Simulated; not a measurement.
# How long does CCSD(T) take for C7H7BF6O2?

C7H7BF6O2 has 23 atoms, and is taken here as neutral and with spin multiplicity 1. A run at the CCSD(T)/def2-SVP level (259 basis functions) needed 15 s, on one NVIDIA H100 GPU and 2 threads of an AMD EPYC 7R13 (Zen 3), building on an earlier run. Every run below took under a minute.

Neighbour distances include: C–F 1.32 to 1.34 Å, C–O 1.26 to 1.27 Å, B–O 1.58 to 1.59 Å, C–C 1.39 to 1.53 Å. Single points, run with an electronic-structure code. Settings: no search from other starts. Each one ran with one NVIDIA H100 GPU and 2 threads of an AMD EPYC 7R13 (Zen 3).

| Method | Basis | Energy (hartree) | Correlation energy (hartree) | HOMO–LUMO gap (eV) | Dipole (D) | Wall time | Notes |
| --- | --- | --- | --- | --- | --- | --- | --- |
| BLYP-D4 | def2-TZVP (538 functions) | −1045.68553 | – | 2.34 | – | 2.8 s | density fitting; started from an earlier run |
| PBE-D4 | def2-TZVP (538 functions) | −1044.75644 | – | 2.33 | – | 2.6 s | density fitting; started from an earlier run |
| r²SCAN-D4 | def2-TZVP (538 functions) | −1045.36085 | – | 2.63 | – | 4.1 s | density fitting; started from an earlier run |
| HF | 6-31G (158 functions) | −1039.86492 | – | 10.52 | – | 1.5 s |  |
| B3LYP-D4 | 6-31G (158 functions) | −1045.11603 | – | 3.79 | – | 2.3 s |  |
| BHLYP-D4 | def2-TZVP (538 functions) | −1045.37723 | – | 6.48 | – | 2.5 s | density fitting; started from an earlier run |
| PBE0 | cc-pVTZ-DK (578 functions) | −1045.44334 | – | – | 1.56 | 5.5 s | density fitting; also forces |
| MP2 | def2-TZVP (538 functions) | −1043.84453 | −3.15289 | – | – | 4.2 s | 16 frozen orbitals; started from an earlier run |
| RPA@PBE | def2-TZVP (538 functions) | −1045.31094 | −4.81845 | – | – | 6.5 s | 16 frozen orbitals; started from an earlier run |
| CCSD(T) | def2-SVP (259 functions) | −1042.05308 | −2.61239 | – | – | 15 s | 16 frozen orbitals; started from an earlier run |

No ratio to PBE-D4/def2-TZVP is drawn for the higher levels, because of different settings or a start from an earlier run.

The CCSD(T)/def2-SVP run was launched with `dft run in.yaml --threads 2 --pin off --events-out ev --progress --plain --max-ram 22528MiB --backend cuda --devices 0, --max-vram 18GiB`.

Times are wall-clock times, each measured once on a shared host, where other jobs can slow it. Other jobs may have used the GPU too. The program was a development build of December 2026, and later builds may differ in speed. Results belong to these settings; their convergence is not shown here.
